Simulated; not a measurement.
# The cost of calculations on C5H3NSe2

C5H3NSe2 (SMILES C#Cc1cc([SeH])[se]n1) has 11 atoms, and is taken here as neutral and with spin multiplicity 1. A run at the r²SCAN-D4/def2-SVP level (163 basis functions) finished in 2.4 s, on 4 threads of an Arm Neoverse V1. Every run below took under ten seconds.

Neighbour distances include: N–Se 1.77 Å, C–Se 1.87 to 1.89 Å, C–N 1.31 Å, C–C 1.20 to 1.42 Å. Single points, computed with an electronic-structure code. Each run used 4 threads of an Arm Neoverse V1.
- r²SCAN-D4 (def2-SVP, 163 functions; no search from other starts): 2.4 s; energy −5049.17403 hartree
- HF (STO-3G, 69 functions): 0.50 s; energy −4989.49274 hartree

No ratio is drawn from the two times, since the runs differ in settings.

The r²SCAN-D4/def2-SVP run was launched with `dft run input.yaml --threads 4 --pin off --max-ram 7830MiB --events-out events.jsonl --progress --plain --runs-dir runs`.

Times are wall-clock times, each measured once on a shared host, where other jobs can slow it. The times of the program are those of a development build of December 2026. Unless noted, its times include a search for a lower state from other starts. Results belong to these settings; their convergence is not shown here.
